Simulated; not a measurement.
# SnGeSiH2O: results and run times by method

SnGeSiH2O (SMILES [SiH]1=[Ge]2[SnH-][O+]12) has 6 atoms, and is taken here as neutral and with spin multiplicity 1. A run at the r²SCAN-D4/def2-SVP level (100 basis functions) took 7.2 s, on 1 thread of an Arm Neoverse N1.

Neighbour distances include: Sn–Ge 2.66 Å, Sn–O 2.39 Å, Ge–Si 2.56 Å, Ge–O 1.88 Å. Single points, computed with an electronic-structure code. Each run used 1 thread of an Arm Neoverse N1.

| Method | Basis | Energy (hartree) | HOMO–LUMO gap (eV) | Wall time | Notes |
| --- | --- | --- | --- | --- | --- |
| r²SCAN-D4 | def2-SVP (100 functions) | −2656.79106 | 1.19 | 7.2 s | no search from other starts; core potential |
| HF | STO-3G (61 functions) | −8375.55884 | – | 3.3 s |  |

No cost ratio is given, since the runs differ in settings.

The r²SCAN-D4/def2-SVP run was launched with `dft run input.yaml --threads 1 --pin off --max-ram 2610MiB --events-out events.jsonl --progress --plain --runs-dir runs`.

Times are wall-clock times, each measured once on a shared host, where other jobs can slow it. The times of the program are those of a development build of December 2026. Unless noted, its times include a search for a lower state from other starts. Results belong to these settings; their convergence is not shown here.
